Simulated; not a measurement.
# Timings for Sn4Si: PBE, CCSD(T) and more

Sn4Si has 5 atoms, and is taken here with a charge of +1 and with spin multiplicity 2. A run at the CCSD(T)/def2-SVP level (122 basis functions) took 2.1 min, on 4 threads of an Arm Neoverse V2, building on an earlier run. Every run below took under five minutes.

Neighbour distances: Sn–Sn 2.88 Å, Sn–Si 2.60 Å. Single points, computed with an electronic-structure code. Settings: unrestricted; no search from other starts; core potential. Each one ran with 4 threads of an Arm Neoverse V2.

| Method | Basis | Energy (hartree) | Correlation energy (hartree) | Wall time | Notes |
| --- | --- | --- | --- | --- | --- |
| PBE-D4 | def2-TZVP (237 functions) | −1146.46745 | – | 21 s | started from an earlier run |
| r²SCAN-D4 | def2-TZVP (237 functions) | −1146.88066 | – | 2.7 min | started from an earlier run |
| PBE0-D4 | def2-TZVP (237 functions) | −1146.50124 | – | 1.8 min |  |
| CCSD(T) | def2-SVP (122 functions) | −1142.59347 | −0.52611 | 2.1 min | 21 frozen orbitals; started from an earlier run |

No ratio to PBE-D4/def2-TZVP is drawn for r²SCAN-D4/def2-TZVP, PBE0-D4/def2-TZVP or CCSD(T)/def2-SVP, because of different settings or a start from an earlier run. ⟨S²⟩ of the unrestricted determinant reaches 1.34, against 0.75 for a pure spin state.

The CCSD(T)/def2-SVP run was launched with `dft run in.yaml --threads 4 --pin off --events-out ev --progress --plain --max-ram 4787MiB`.

Each time is the wall time of a single run on a shared host, where other jobs can slow it. The times of the program are those of a development build of December 2026. The results hold for the settings shown, and need not be converged.
